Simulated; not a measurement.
# CH4AlCl5Si: results and run times by method

CH4AlCl5Si has 12 atoms, and is taken here as neutral and with spin multiplicity 1. A run at the CCSD(T)/def2-TZVPP level (381 basis functions) finished in 9.0 s, on one NVIDIA H100 GPU and 4 threads of an AMD EPYC 7R13 (Zen 3). Every run below took under ten seconds.

Neighbour distances include: Si–Cl 2.01 to 2.06 Å, Al–Cl 2.12 to 2.70 Å, Al–C 1.94 Å, Al–H 1.58 Å. The geometry need not be a minimum. Single points, computed with an electronic-structure code.

| Method | Basis | Energy (hartree) | Correlation energy (hartree) | HOMO–LUMO gap (eV) | Wall time | Hardware | Notes |
| --- | --- | --- | --- | --- | --- | --- | --- |
| LDA | def2-TZVPP (381 functions) | −2863.80703 | – | – | 3.2 s | 1 × NVIDIA H100 + 4 threads, AMD EPYC 7R13 (Zen 3) |  |
| PBE-D4 | def2-TZVPP (381 functions) | −2872.55759 | – | – | 4.3 s | 1 × NVIDIA H100 + 4 threads, AMD EPYC 7R13 (Zen 3) |  |
| B97M-V | def2-TZVPP (381 functions) | −2873.11293 | – | – | 3.7 s | 1 × NVIDIA H100 + 4 threads, AMD EPYC 7R13 (Zen 3) |  |
| r²SCAN-D4 | def2-TZVPP (381 functions) | −2873.61027 | – | – | 3.7 s | 1 × NVIDIA H100 + 4 threads, AMD EPYC 7R13 (Zen 3) |  |
| HF | STO-3G (72 functions) | −2837.56024 | – | – | 0.35 s | 4 threads, AMD EPYC 7R13 (Zen 3) |  |
| B3LYP-D4 | def2-TZVPP (381 functions) | −2873.96777 | – | – | 2.9 s | 1 × NVIDIA H100 + 4 threads, AMD EPYC 7R13 (Zen 3) |  |
| PBE0-D4 | def2-TZVPP (381 functions) | −2872.80281 | – | 6.80 | 3.9 s | 1 × NVIDIA H100 + 4 threads, AMD EPYC 7R13 (Zen 3) |  |
| ωB97M-V | def2-TZVPP (381 functions) | −2873.66784 | – | – | 4.5 s | 1 × NVIDIA H100 + 4 threads, AMD EPYC 7R13 (Zen 3) |  |
| B2PLYP | def2-TZVPP (381 functions) | −2872.90348 | – | – | 5.5 s | 1 × NVIDIA H100 + 4 threads, AMD EPYC 7R13 (Zen 3) | 36 frozen orbitals |
| MP2 | def2-QZVPP (667 functions) | −2870.46800 | −1.45214 | – | 8.0 s | 1 × NVIDIA H100 + 4 threads, AMD EPYC 7R13 (Zen 3) | 36 frozen orbitals |
| RPA@PBE | def2-TZVPP (381 functions) | −2871.03250 | −2.19696 | – | 7.0 s | 1 × NVIDIA H100 + 4 threads, AMD EPYC 7R13 (Zen 3) | 36 frozen orbitals |
| CCSD(T) | def2-TZVPP (381 functions) | −2870.41744 | −1.48321 | – | 9.0 s | 1 × NVIDIA H100 + 4 threads, AMD EPYC 7R13 (Zen 3) | 36 frozen orbitals |

No ratio to PBE-D4/def2-TZVPP is drawn for the higher levels, because of different settings or a GPU on a shared host.

The CCSD(T)/def2-TZVPP run was launched with `dft run in.yaml --threads 4 --pin off --events-out ev --progress --plain --max-ram 66560MiB --backend cuda --devices 0, --max-vram 37GiB`.

Each time is the wall time of a single run on a host shared with other jobs, which makes it rough. Other jobs may have used the GPU too. The program was a development build of December 2026, and later builds may differ in speed. Unless noted, its times include a search for a lower state from other starts. The results hold for the settings shown, and need not be converged.
